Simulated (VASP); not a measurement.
# Cs3Hg at 2 levels of theory: results, times and hardware

The system is a crystal of composition Cs3Hg. A relaxation of cell and atoms at the r²SCAN level (4 atoms, 4×4×4 k mesh) finished in 66 min in VASP, with 1 MPI rank on an Intel Xeon Platinum 8259CL (Cascade Lake).

Starting cell: 4 atoms, space group Pm-3m, edges of 6.784 Å, angles of 90°, 78.04 Å³ per atom. Relaxations of cell and atoms, run with VASP 6.6.1. Settings: no spin polarisation.

| Method | Basis | k mesh | Relaxed volume (Å³/atom) | Gap (eV) | Wall time | Hardware |
| --- | --- | --- | --- | --- | --- | --- |
| LDA | PAW (Cs_sv, Hg), 500 eV | 3×3×3 | 53.33 | none | 2.0 min | 1 MPI rank, Intel Xeon (Emerald Rapids) |
| r²SCAN | PAW (Cs_sv, Hg), 600 eV | 4×4×4 | 72.33 | none | 66 min | 1 MPI rank, Intel Xeon Platinum 8259CL (Cascade Lake) |

No cost ratio is given, since the runs differ in hardware and settings. The time of r²SCAN includes a first step with PBE, which took 2.7 min.

Each step of the r²SCAN run was launched with `mpirun -np 1 vasp_std > vasp.out`.

Times are wall-clock times, each measured once on a shared host, where other jobs can slow it. Results belong to these settings; their convergence is not shown here.
